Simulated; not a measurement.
The cost of calculations on C3H8SSi

C3H8SSi (SMILES [SiH3]C1CC1S) has 13 atoms, and is taken here as neutral and with spin multiplicity 1. A run at the CCSD(T)/def2-SVP level (118 basis functions) needed 24 s, on 2 threads of an AMD EPYC (Zen 3). Every run below took under a minute.

Neighbour distances include: C–S 1.81 Å, Si–C 1.88 Å, C–C 1.50 to 1.52 Å, S–H 1.35 Å. Single points, run with an electronic-structure code. Each one ran with 2 threads of an AMD EPYC (Zen 3).

Method   Basis                       Energy (hartree)  Correlation energy (hartree)  Wall time  Notes
MP2      def2-TZVPP (289 functions)  −805.56269        −0.81307                      19 s       13 frozen orbitals
CCSD(T)  def2-SVP (118 functions)    −805.12523        −0.74213                      24 s       13 frozen orbitals

No cost ratio is given, since the runs differ in settings.

Another geometry was used too. Neighbour distances include: C–S 1.80 Å, Si–C 1.89 Å, C–C 1.49 to 1.50 Å, S–H 1.33 Å. Single point, run with an electronic-structure code. Settings: def2-SVP (118 functions); no search from other starts. r²SCAN-D4 took 4.8 s on 2 threads of an AMD EPYC (Zen 3). Result: energy −806.34713 hartree, HOMO–LUMO gap 5.97 eV.

The CCSD(T)/def2-SVP run was launched with:
    dft run input.yaml --threads 2 --pin off --max-ram 5220MiB --events-out events.jsonl --progress --plain --runs-dir runs

Each time is the wall time of a single run on a host shared with other jobs, which makes it rough. The times of the program are those of a development build of December 2026. Unless noted, its times include a search for a lower state from other starts. The results hold for the settings shown, and need not be converged.
